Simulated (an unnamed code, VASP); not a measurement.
PbGe3Se4: results and run times by method

The system is a crystal of composition PbGe3Se4. A relaxation of cell and atoms at the r²SCAN+rVV10 level (8 atoms, 6×6×6 k mesh) took 41 min in VASP, with 1 MPI rank on an AMD EPYC (Zen 5).

Starting cell: 8 atoms, space group Im-3m, edges of 6.055 Å, angles of 109.5°, 21.36 Å³ per atom. Relaxation of cell and atoms, run with VASP 6.6.1. Settings: plane waves to 550 eV with PAW (Ge_d, Pb_d, Se); a 6×6×6 k mesh; no spin polarisation. r²SCAN+rVV10 took 41 min with 1 MPI rank on an AMD EPYC (Zen 5). Result: relaxed volume 22.04 Å³/atom, no gap.

The time of r²SCAN+rVV10 includes a first relaxation with PBE, which took 6.3 min.

Starting cell: 8 atoms, space group P1, edges of 6.088, 6.107 and 6.062 Å, angles of 109°, 109.7° and 109.7°, 21.67 Å³ per atom. Relaxation of cell and atoms, computed with the unnamed code. Further output: fields on a grid. Settings: plane waves to 420 eV with PAW; a 4×4×4 k mesh; no spin polarisation; PBEsol. Result: relaxed volume 24.49 Å³/atom, gap 0.35 eV.

Each step of the r²SCAN+rVV10 run was launched with:
    mpirun -np 1 vasp_std > vasp.out

Times are wall-clock times, each measured once on a host shared with other jobs, which makes it rough. The unnamed code was a development build of December 2026. Gaps are read on the k mesh, which can miss the band edges. The results hold for the settings shown, and need not be converged.
